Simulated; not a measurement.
# Timings for Fe2C2N3F5: PBE and r²SCAN

The system is a periodic cell of composition Fe2C2N3F5. A run at the r²SCAN level (24 atoms, 4×4×4 k mesh) finished in 45 s, on 6 threads of an Intel Xeon Platinum 8488C (Sapphire Rapids).

Cell: 24 atoms, space group Imma, edges of 7.575 Å, angles of 120.7°, 105.6° and 102.7°, 13.52 Å³ per atom. Single points with forces and stress, run with an electronic-structure code. Settings: a 4×4×4 k mesh; no spin polarisation. Each one ran with 6 threads of an Intel Xeon Platinum 8488C (Sapphire Rapids).
- PBE (plane waves to 420 eV with PAW (an earlier set); also fields on a grid): 35 s; no gap, pressure −7.9 GPa, largest force 7.173 eV/Å
- r²SCAN (plane waves to 500 eV with PAW (an earlier set)): 45 s; no gap, pressure −11.4 GPa, largest force 7.414 eV/Å

No cost ratio is given, since the runs differ in settings. The forces show that the atoms are well away from equilibrium.

The r²SCAN run was launched with `dft run input.yaml --threads 6 --pin off --max-ram 14336MiB --backend cpu --events-out ev --progress --plain --runs-dir out`.

Times are wall-clock times, each measured once on a shared host, where other jobs can slow it. The program was a development build of December 2026, and later builds may differ in speed. Results belong to these settings; their convergence is not shown here.
